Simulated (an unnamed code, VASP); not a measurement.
How long does HSE06 take for Mg33S31?

The system is a supercell of composition Mg33S31 with a charge of +2 per cell. A run at the HSE06 level (64 atoms, 1×1×1 shifted k mesh) took 44 min in VASP, with 1 MPI rank on an Intel Xeon Platinum 8375C (Ice Lake).

Cell: 64 atoms, edges of 10.364 Å, angles of 90°, 17.39 Å³ per atom. Single points with forces and stress, run with VASP 6.6.1. Settings: plane waves to 400 eV with PAW (Mg, S); a 1×1×1 shifted k mesh; no spin polarisation; symmetry off. Each one ran with 1 MPI rank on an Intel Xeon Platinum 8375C (Ice Lake).

Method  Largest force (eV/Å)  Wall time  Notes
PBEsol  0.041                 7.9 min    also fields on a grid
HSE06   0.114                 44 min     PRECFOCK = Fast

No ratio is drawn from the two times, since the runs differ in settings. The time of HSE06 includes a first step with PBE, which took 11 min.

The cell is the same as above. Single point with forces, populations and analysis of states, run with the unnamed code. Settings: plane waves to 420 eV with PAW; a 1×1×1 shifted k mesh; no spin polarisation; symmetry off. HSE06 result: gap 2.95 eV, largest force 0.116 eV/Å.

Each step of the HSE06 (VASP) run was launched with:
    mpirun -np 1 vasp_std > vasp.out

Each time is the wall time of a single run on a shared host, where other jobs can slow it. The unnamed code was a development build of December 2026. Gaps lie between the cell's highest filled and lowest empty level on the k mesh. Results belong to these settings; their convergence is not shown here.
